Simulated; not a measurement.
# Timings for Si15O32: PBE, HSE06 and more

The system is a supercell of composition Si15O32. A run at the HSE06 level (47 atoms, 1×1×1 k mesh) needed 12 s, on 8 threads of an Intel Xeon 6975P-C (Granite Rapids), building on an earlier run.

Cell: 47 atoms, edges of 10.098 Å, angles of 119.6°, 119.6° and 90.7°, 15.59 Å³ per atom. Single points with forces, run with an electronic-structure code. Settings: a 1×1×1 k mesh; no spin polarisation. Each one ran with 8 threads of an Intel Xeon 6975P-C (Granite Rapids).
- PBE (plane waves to 420 eV with PAW (an earlier set); started from an earlier run): 0.82 s; gap 3.09 eV, largest force 0.018 eV/Å
- r²SCAN (plane waves to 500 eV with PAW (an earlier set)): 3.5 s; gap 3.71 eV, largest force 0.362 eV/Å
- HSE06 (plane waves to 420 eV with PAW (an earlier set); started from an earlier run; also populations and analysis of states): 12 s; gap 5.39 eV, largest force 0.867 eV/Å

No ratio to PBE is drawn for r²SCAN or HSE06, since the runs differ in settings. From PBE to HSE06 the gap goes from 3.09 to 5.39 eV.

The HSE06 run was launched with `dft run input.yaml --threads 8 --pin off --max-ram 18841MiB --backend cpu --events-out ev --progress --plain --runs-dir out`.

Times are wall-clock times, each measured once on a shared host, where other jobs can slow it. The times of the program are those of a development build of December 2026. Gaps lie between the cell's highest filled and lowest empty level on the k mesh. The 1×1×1 mesh is coarse, and a denser one would cost more. Results belong to these settings; their convergence is not shown here.
